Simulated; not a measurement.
# What r²SCAN and B2GP-PLYP cost for GeHOF2

GeHOF2 (SMILES [OH][Ge]([F])[F]) has 5 atoms, and is taken here as neutral and with spin multiplicity 4, which need not be its ground state. A run at the B2GP-PLYP/def2-mTZVP level (101 basis functions) finished in 2.7 s, on 4 threads of an Intel Xeon Platinum 8581C (Emerald Rapids).

Neighbour distances: Ge–F 1.72 to 1.74 Å, Ge–O 1.76 Å, O–H 0.96 Å. Single point, run with an electronic-structure code. Settings: def2-mTZVP (101 functions); unrestricted. B2GP-PLYP (12 frozen orbitals) took 2.7 s on 4 threads of an Intel Xeon Platinum 8581C (Emerald Rapids). Result: energy −2351.62433 hartree.

Another geometry was used too. Neighbour distances: Ge–F 1.69 to 1.98 Å, Ge–O 1.68 Å, O–H 0.82 Å. The geometry need not be a minimum. Single point, run with an electronic-structure code. Settings: aug-pcseg-2 (220 functions); unrestricted. r²SCAN took 20 s on 4 threads of an Intel Xeon Platinum 8581C (Emerald Rapids). Result: energy −2352.30599 hartree.

The B2GP-PLYP/def2-mTZVP run was launched with `dft run in.yaml --threads 4 --pin off --events-out ev --progress --plain --max-ram 10444MiB`.

Each time is the wall time of a single run on a host shared with other jobs, which makes it rough. The program was a development build of December 2026, and later builds may differ in speed. Unless noted, its times include a search for a lower state from other starts. The results hold for the settings shown, and need not be converged.
